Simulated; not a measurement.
# Si3NH4: results and run times by method

Si3NH4 (SMILES [Si]=[SiH][N][SiH3]) has 8 atoms, and is taken here as neutral and with spin multiplicity 2. A run at the r²SCAN-D4/def2-SVP level (88 basis functions) finished in 3.0 s, on 2 threads of an Intel Xeon 6975P-C (Granite Rapids). Every run below took under ten seconds.

Neighbour distances: Si–Si 2.24 Å, Si–N 1.64 to 1.69 Å, Si–H 1.47 to 1.49 Å. Single points, run with an electronic-structure code. Settings: unrestricted. Each one ran with 2 threads of an Intel Xeon 6975P-C (Granite Rapids).

| Method | Basis | Energy (hartree) | Wall time | Notes |
| --- | --- | --- | --- | --- |
| r²SCAN-D4 | def2-SVP (88 functions) | −925.10442 | 3.0 s | no search from other starts |
| HF | STO-3G (36 functions) | −912.73948 | 0.98 s |  |

No cost ratio is given, since the runs differ in settings. ⟨S²⟩ of the unrestricted determinant reaches 1.27, against 0.75 for a pure spin state.

The r²SCAN-D4/def2-SVP run was launched with `dft run input.yaml --threads 2 --pin off --max-ram 4350MiB --events-out events.jsonl --progress --plain --runs-dir runs`.

Each time is the wall time of a single run on a host shared with other jobs, which makes it rough. The times of the program are those of a development build of December 2026. Unless noted, its times include a search for a lower state from other starts. The results hold for the settings shown, and need not be converged.
